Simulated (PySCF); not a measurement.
# OsH2O4 at 4 levels of theory: results, times and hardware

OsH2O4 has 7 atoms, and is taken here as neutral and with spin multiplicity 1. A run at the r²SCAN level (98 basis functions) took 6.3 s in PySCF, on 2 threads of an Arm Neoverse V1, building on an earlier run. Every run below took under ten seconds.

Neighbour distances: Os–O 1.70 Å, O–H 0.97 Å. No bond of normal length joins OsO3 and H2O, which come within 3.23 Å. Single points with forces, computed with PySCF 2.14.0. Settings: Os def2-SVP with ECP60, O def2-SVP, H def2-SVP (98 functions); density fitting; started from an earlier run. Each run used 2 threads of an Arm Neoverse V1.

| Method | Energy (hartree) | HOMO–LUMO gap (eV) | Dipole (D) | Wall time |
| --- | --- | --- | --- | --- |
| PBE | −392.33657 | 1.76 | 2.79 | 4.6 s |
| revPBE | −392.58571 | 1.79 | 2.76 | 4.6 s |
| r²SCAN | −392.46930 | 2.16 | 2.80 | 6.3 s |
| HF | −390.09093 | 12.31 | 2.76 | 1.9 s |

No ratio to PBE is drawn for r²SCAN, because of a start from an earlier run.

The r²SCAN run was launched with `OMP_NUM_THREADS=2 python run.py`.

Each time is the wall time of a single run on a host shared with other jobs, which makes it rough. The results hold for the settings shown, and need not be converged.
